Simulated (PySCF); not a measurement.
# What RPA@PBE and G₀W₀@PBE0 cost for CH3BFNS

The system is CH3BFNS in a periodic box. A run at the G₀W₀@PBE0 level (8 atoms, 1×1×1 k mesh) took 46 s in PySCF, on 2 threads of an Intel Xeon at 2.7 GHz, building on an earlier run. Every run below took under a minute.

Cell: 8 atoms, edges of 12.000, 15.000 and 12.000 Å, angles of 90°. Single points, run with PySCF 2.14.0. Settings: Gaussian basis cc-pvdz (all-electron); a 1×1×1 k mesh; no spin polarisation; integrals read from an earlier run. Each one ran with 2 threads of an Intel Xeon at 2.7 GHz.

| Method | Gap (eV) | Correlation energy (eV/atom) | Wall time | Notes |
| --- | --- | --- | --- | --- |
| RPA@PBE | – | −3.692 | 57 s | 9 frozen bands; time includes a second solve with a finite-size correction |
| G₀W₀@PBE0 | 11.04 | – | 46 s | 9 frozen bands |

No cost ratio is given, because of a start from an earlier run. The 11.04 eV of G₀W₀@PBE0 is a quasiparticle gap; its starting point has 7.07 eV.

The G₀W₀@PBE0 run was launched with `OMP_NUM_THREADS=2 python -u run.py > log`.

Times are wall-clock times, each measured once on a host shared with other jobs, which makes it rough. Gaps lie between the cell's highest filled and lowest empty level on the k mesh. The results hold for the settings shown, and need not be converged.
